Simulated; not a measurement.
# The cost of calculations on C5H8N2O

C5H8N2O (SMILES OCCc1ncc[nH]1) has 16 atoms, and is taken here as neutral and with spin multiplicity 1. A run at the CCSD(T)/def2-SVP level (152 basis functions) took 37 s, on 4 threads of an Arm Neoverse V2.

Neighbour distances include: C–O 1.40 Å, C–N 1.32 to 1.38 Å, C–C 1.37 to 1.54 Å, O–H 0.98 Å. Single points, computed with an electronic-structure code. Each one ran with 4 threads of an Arm Neoverse V2.

| Method | Basis | Energy (hartree) | Correlation energy (hartree) | Wall time | Notes |
| --- | --- | --- | --- | --- | --- |
| MP2 | def2-TZVPP (360 functions) | −379.35921 | −1.46356 | 8.4 s | 8 frozen orbitals |
| CCSD(T) | def2-SVP (152 functions) | −378.75023 | −1.28264 | 37 s | 8 frozen orbitals |

No ratio is drawn from the two times, since the runs differ in settings.

Another geometry was used too. Neighbour distances include: C–O 1.40 Å, C–N 1.31 to 1.37 Å, C–C 1.36 to 1.54 Å, O–H 0.97 Å. Single point, run with an electronic-structure code. Settings: def2-SVP (152 functions); no search from other starts. r²SCAN-D4 took 1.8 s on 4 threads of an Arm Neoverse V2. Result: energy −379.58300 hartree.

The CCSD(T)/def2-SVP run was launched with `dft run input.yaml --threads 4 --pin off --max-ram 7830MiB --events-out events.jsonl --progress --plain --runs-dir runs`.

Times are wall-clock times, each measured once on a host shared with other jobs, which makes it rough. The program was a development build of December 2026, and later builds may differ in speed. Unless noted, its times include a search for a lower state from other starts. The results hold for the settings shown, and need not be converged.
